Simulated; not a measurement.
# Timings for C6H7BSe: r²SCAN, CCSD(T) and more

C6H7BSe (SMILES Bc1c[se]c(C=C)c1) has 15 atoms, and is taken here as neutral and with spin multiplicity 1. A run at the CCSD(T)/def2-SVP level (165 basis functions) finished in 2.7 min, on 2 threads of an Arm Neoverse V2. Every run below took under five minutes.

Neighbour distances include: C–Se 1.85 to 1.90 Å, C–C 1.34 to 1.45 Å, B–C 1.53 Å, C–H 1.09 to 1.10 Å. Single points, run with an electronic-structure code. Hardware for each run: 2 threads of an Arm Neoverse V2.
- MP2 (def2-TZVPP, 363 functions; 16 frozen orbitals): 36 s; energy −2657.17402 hartree, correlation energy −1.32702 hartree
- CCSD(T) (def2-SVP, 165 functions; 16 frozen orbitals): 2.7 min; energy −2656.47182 hartree, correlation energy −1.20318 hartree

No cost ratio is given, since the runs differ in settings.

Another geometry was used too. Neighbour distances include: C–Se 1.84 to 1.89 Å, C–C 1.33 to 1.44 Å, B–C 1.53 Å, C–H 1.08 Å. Single point, run with an electronic-structure code. Settings: def2-SVP (165 functions); no search from other starts. r²SCAN-D4 took 5.7 s on 2 threads of an Arm Neoverse V2. Result: energy −2658.55960 hartree, HOMO–LUMO gap 3.15 eV.

The CCSD(T)/def2-SVP run was launched with `dft run input.yaml --threads 2 --pin off --max-ram 5220MiB --events-out events.jsonl --progress --plain --runs-dir runs`.

Each time is the wall time of a single run on a host shared with other jobs, which makes it rough. The program was a development build of December 2026, and later builds may differ in speed. Unless noted, its times include a search for a lower state from other starts. Results belong to these settings; their convergence is not shown here.
